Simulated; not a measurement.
# CHBO at 6 levels of theory: results, times and hardware

CHBO has 4 atoms, and is taken here as neutral and with spin multiplicity 1. A run at the CCSD(T)/def2-TZVPP level (107 basis functions) needed 7.5 s, on 2 threads of an Arm Neoverse V2. Every run below took under ten seconds.

Neighbour distances: C–O 1.16 Å, B–C 1.44 Å, B–H 1.17 Å. Single points, run with an electronic-structure code. Settings: def2-TZVPP (107 functions). Hardware for each run: 2 threads of an Arm Neoverse V2.

| Method | Energy (hartree) | Correlation energy (hartree) | HOMO–LUMO gap (eV) | Wall time | Notes |
| --- | --- | --- | --- | --- | --- |
| PBE-D4 | −138.54725 | – | – | 1.0 s |  |
| r²SCAN-D4 | −138.63246 | – | – | 1.7 s |  |
| B3LYP-D4 | −138.72154 | – | – | 0.80 s |  |
| PBE0-D4 | −138.54401 | – | 1.98 | 0.95 s |  |
| ωB97M-V | −138.66587 | – | – | 4.9 s |  |
| CCSD(T) | −138.42821 | −0.49873 | – | 7.5 s | 3 frozen orbitals |

On like hardware and at like settings, r²SCAN-D4 took about 1.7 times as long as PBE-D4, ωB97M-V about 4.9 times and CCSD(T) about 7.5 times. No ratio to PBE-D4 is drawn for B3LYP-D4 or PBE0-D4, because of a very short run.

The CCSD(T) run was launched with `dft run in.yaml --threads 2 --pin off --events-out ev --progress --plain --max-ram 4352MiB`.

Each time is the wall time of a single run on a shared host, where other jobs can slow it. The times of the program are those of a development build of December 2026. Unless noted, its times include a search for a lower state from other starts. Results belong to these settings; their convergence is not shown here.
